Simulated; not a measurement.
# Hf3P at 2 levels of theory: results, times and hardware

The system is a periodic cell of composition Hf3P. A relaxation of cell and atoms at the r²SCAN level (32 atoms, 4×4×6 k mesh) took 11 min, on 8 threads of an Arm Neoverse V1.

Starting cell: 32 atoms, space group P4_2/n, edges of 10.659, 10.659 and 5.288 Å, angles of 90°, 18.78 Å³ per atom. Relaxations of cell and atoms, run with an electronic-structure code. Settings: a 4×4×6 k mesh; no spin polarisation.
- PBE (plane waves to 420 eV with PAW): 21 min on 4 threads of an Arm Neoverse V1; relaxed volume 19.06 Å³/atom, no gap
- r²SCAN (plane waves to 500 eV with PAW): 11 min on 8 threads of an Arm Neoverse V1; relaxed volume 18.87 Å³/atom, no gap

No cost ratio is given, since the runs differ in hardware and settings.

The r²SCAN run was launched with `dft run input.yaml --threads 8 --pin off --max-ram 20480MiB --backend cpu --events-out ev --progress --plain --runs-dir out`.

Times are wall-clock times, each measured once on a shared host, where other jobs can slow it. The program was a development build of December 2026, and later builds may differ in speed. The results hold for the settings shown, and need not be converged.
